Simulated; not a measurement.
# The cost of calculations on CH6LiSbSi

CH6LiSbSi has 10 atoms, and is taken here as neutral and with spin multiplicity 1. A run at the r²SCAN-D4/def2-SVP level (97 basis functions) needed 1.9 s, on 2 threads of an Arm Neoverse V2. Every run below took under ten seconds.

Neighbour distances include: Si–Sb 2.57 Å, Li–Sb 2.82 Å, Si–C 1.93 Å, Li–Si 2.59 Å. Single points, run with an electronic-structure code. Each run used 2 threads of an Arm Neoverse V2.

| Method | Basis | Energy (hartree) | Wall time | Notes |
| --- | --- | --- | --- | --- |
| r²SCAN-D4 | def2-SVP (97 functions) | −578.76831 | 1.9 s | no search from other starts; core potential |
| HF | STO-3G (52 functions) | −6585.13853 | 0.32 s |  |

No cost ratio is given, since the runs differ in settings.

The r²SCAN-D4/def2-SVP run was launched with `dft run input.yaml --threads 2 --pin off --max-ram 4350MiB --events-out events.jsonl --progress --plain --runs-dir runs`.

Times are wall-clock times, each measured once on a shared host, where other jobs can slow it. The times of the program are those of a development build of December 2026. Unless noted, its times include a search for a lower state from other starts. The results hold for the settings shown, and need not be converged.
